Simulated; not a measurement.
# How long does B3LYP take for CH5AlCl2?

CH5AlCl2 has 9 atoms, and is taken here as neutral and with spin multiplicity 1. A geometry optimisation at the B3LYP-D4/def2-SVP level (93 basis functions) finished in 32 s, on 2 threads of an Arm Neoverse V1. Every run below took under a minute.

Neighbour distances at the start: Al–Cl 2.10 Å, Al–H 1.56 Å, C–H 1.10 to 1.11 Å. No bond of normal length joins AlHCl2 and CH4, which come within 1.88 Å. Geometry optimisation, run with an electronic-structure code. Settings: def2-SVP (93 functions). B3LYP-D4 took 32 s on 2 threads of an Arm Neoverse V1. Result: energy −1203.74712 hartree, dipole 1.67 D.

Neighbour distances at the start: Al–Cl 2.10 Å, Al–H 1.55 Å, C–H 1.09 to 1.10 Å. No bond of normal length joins AlHCl2 and CH4, which come within 1.88 Å. Geometry optimisation, computed with an electronic-structure code. Settings: def2-SVP (93 functions). HF took 39 s on 1 thread of an Arm Neoverse V2. Result: energy −1201.45059 hartree, dipole 1.36 D.

The B3LYP-D4 run was launched with `dft run input.yaml --threads 2 --pin off --max-ram 3072MiB --backend cpu --events-out ev --progress --plain --runs-dir out`.

Times are wall-clock times, each measured once on a shared host, where other jobs can slow it. The times of the program are those of a development build of December 2026. Unless noted, its times include a search for a lower state from other starts. The results hold for the settings shown, and need not be converged.
